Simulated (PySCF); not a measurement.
# The cost of calculations on C3FN2

C3FN2 (SMILES N#C[C-](F)C#N) has 6 atoms, and is taken here with a charge of −1 and with spin multiplicity 1. An NMR calculation at the PBE0/pcSseg-1 level (102 basis functions) finished in 4.9 s in PySCF, on 1 thread of an Arm Neoverse V2. Every run below took under a minute.

Neighbour distances: C–F 1.39 Å, C–N 1.18 Å, C–C 1.39 Å. NMR calculations, computed with PySCF 2.14.0 (with in-house routines). Settings: density fitting. Each run used 1 thread of an Arm Neoverse V2.
- PBE0 (pcSseg-1, 102 functions; also field gradients): 4.9 s; mean C shielding 56.6 ppm, HOMO–LUMO gap 4.74 eV
- ωB97X-D (pcSseg-2, 216 functions): 18 s; mean C shielding 53.6 ppm, HOMO–LUMO gap 8.26 eV

No cost ratio is given, since the runs differ in settings.

Each time is the wall time of a single run on a host shared with other jobs, which makes it rough. The results hold for the settings shown, and need not be converged.
